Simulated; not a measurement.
# The cost of calculations on GaH3O2ClF

GaH3O2ClF has 8 atoms, and is taken here as neutral and with spin multiplicity 1. A geometry optimisation at the PBE0/def2-SVP level (107 basis functions) finished in 29 s, on 2 threads of an Intel Xeon Platinum 8175M (Skylake). Every run below took under five minutes.

Neighbour distances at the start: Ga–F 1.78 Å, Ga–O 1.76 Å, Cl–H 1.31 Å, O–H 0.96 Å. No bond of normal length joins GaH2O2F and HCl, which come within 2.17 Å. Geometry optimisation, computed with an electronic-structure code. Settings: def2-SVP (107 functions). PBE0 took 29 s on 2 threads of an Intel Xeon Platinum 8175M (Skylake). Result: energy −2636.01216 hartree, dipole 2.16 D.

Neighbour distances at the start: Ga–F 1.74 Å, Ga–O 1.79 Å, Cl–H 1.34 Å, O–H 0.97 to 0.98 Å. No bond of normal length joins GaH2O2F and HCl, which come within 2.12 Å. Geometry optimisation, run with an electronic-structure code. Settings: def2-SVP (107 functions). PBE took 64 s on 2 threads of an Arm Neoverse V1. Result: energy −2635.95081 hartree, dipole 1.34 D.

The PBE0 run was launched with `dft run input.yaml --threads 2 --pin off --max-ram 3072MiB --backend cpu --events-out ev --progress --plain --runs-dir out`.

Each time is the wall time of a single run on a shared host, where other jobs can slow it. The times of the program are those of a development build of December 2026. Unless noted, its times include a search for a lower state from other starts. The results hold for the settings shown, and need not be converged.
